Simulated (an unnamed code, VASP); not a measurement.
# How long does HSE06 take for Sn4?

The system is an interface cell of composition Sn4. A run at the HSE06 level (4 atoms, 4×4×2 k mesh) took 4.5 s in the unnamed code, on one NVIDIA GB300 GPU and 8 threads of an Arm Neoverse V2.

Cell: 4 atoms, edges of 4.013, 4.013 and 7.967 Å, angles of 90°. Single points with forces, populations and analysis of states, run with the unnamed code. Settings: a 4×4×2 k mesh; no spin polarisation. Each run used one NVIDIA GB300 GPU and 8 threads of an Arm Neoverse V2.

| Method | Basis | Gap (eV) | Wall time |
| --- | --- | --- | --- |
| r²SCAN | PAW, 500 eV | none | 1.5 s |
| HSE06 | PAW, 420 eV | none | 4.5 s |

No ratio is drawn from the two times, since the runs differ in settings.

The cell is the same as above. Single points with forces and stress, run with VASP 6.6.1. Settings: no spin polarisation. Each run used 1 MPI rank on an AMD EPYC (Zen 5).

| Method | Basis | k mesh | Gap (eV) | Notes |
| --- | --- | --- | --- | --- |
| PBEsol | PAW (Sn_d), 400 eV | 6×6×4 | none | also fields on a grid |
| r²SCAN | PAW (Sn_d), 440 eV | 4×4×2 | none |  |
| HSE06 | PAW (Sn_d), 400 eV | 4×4×2 | none |  |

Each step of the HSE06 (VASP) run was launched with `mpirun -np 1 vasp_std > vasp.out`.

Times are wall-clock times, each measured once on a shared host, where other jobs can slow it. Other jobs may have used the GPU too. The times of the unnamed code are those of a development build of December 2026. Results belong to these settings; their convergence is not shown here.
